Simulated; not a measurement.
# Timings for YbIr: PBE, HSE06 and more

The system is a crystal of composition YbIr. A run at the HSE06 level (2 atoms, 5×5×5 k mesh) finished in 63 s, on 2 threads of an Arm Neoverse V1. Every run below took under five minutes.

Cell: 2 atoms, space group Pm-3m, edges of 3.346 Å, angles of 90°, 18.73 Å³ per atom. Single points with forces and stress, run with an electronic-structure code. Settings: an 8×8×8 k mesh; no spin polarisation. Hardware for each run: 4 threads of an Intel Xeon 6975P-C (Granite Rapids).
- PBE (plane waves to 420 eV with PAW): 0.57 s; no gap, pressure 4.5 GPa
- RPBE (plane waves to 420 eV with PAW): 0.60 s; no gap, pressure 8.1 GPa
- r²SCAN-D4 (plane waves to 500 eV with PAW): 1.4 s; no gap, pressure −0.3 GPa

No ratio to PBE is drawn for r²SCAN-D4, since the runs differ in settings.

Another cell: 2 atoms, space group Pm-3m, edges of 3.367 Å, angles of 90°, 19.08 Å³ per atom. Single point with forces, stress, DOS, Bader charges, populations and fields on a grid, run with an electronic-structure code. Settings: plane waves to 420 eV with PAW; a 5×5×5 k mesh; spin-polarised. HSE06 took 63 s on 2 threads of an Arm Neoverse V1. Result: gap 1.81 eV, pressure −2.2 GPa, net moment 1.00 μB.

The HSE06 run was launched with `dft run input.yaml --threads 2 --pin off --max-ram 5120MiB --backend cpu --events-out ev --progress --plain --runs-dir out`.

Each time is the wall time of a single run on a host shared with other jobs, which makes it rough. The times of the program are those of a development build of December 2026. With spin, its times can include a search for a lower state. Gaps are read on the k mesh, which can miss the band edges. The results hold for the settings shown, and need not be converged.
